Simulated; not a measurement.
# CH4AlGaSn: results and run times by method

CH4AlGaSn has 8 atoms, and is taken here as neutral and with spin multiplicity 1. A run at the CCSD(T)/def2-SVP level (110 basis functions) took 14 s, on 2 threads of an Arm Neoverse V1. Every run below took under a minute.

Neighbour distances include: Al–Sn 2.85 Å, Sn–C 2.11 Å, Ga–Al 2.78 Å, Ga–C 2.12 Å. Single points, computed with an electronic-structure code. Settings: core potential. Each one ran with 2 threads of an Arm Neoverse V1.
- PBE0 (def2-TZVPD, 226 functions; also forces): 13 s; energy −2421.69443 hartree, HOMO–LUMO gap 3.38 eV, dipole 2.26 D
- MP2 (def2-TZVPP, 227 functions; 19 frozen orbitals): 12 s; energy −2419.49993 hartree, correlation energy −0.79401 hartree
- CCSD(T) (def2-SVP, 110 functions; 19 frozen orbitals): 14 s; energy −2418.88933 hartree, correlation energy −0.57050 hartree

No ratio to PBE0/def2-TZVPD is drawn for MP2/def2-TZVPP or CCSD(T)/def2-SVP, since the runs differ in settings.

The CCSD(T)/def2-SVP run was launched with `dft run input.yaml --threads 2 --pin off --max-ram 4350MiB --events-out events.jsonl --progress --plain --runs-dir runs`.

Each time is the wall time of a single run on a host shared with other jobs, which makes it rough. The times of the program are those of a development build of December 2026. Unless noted, its times include a search for a lower state from other starts. Results belong to these settings; their convergence is not shown here.
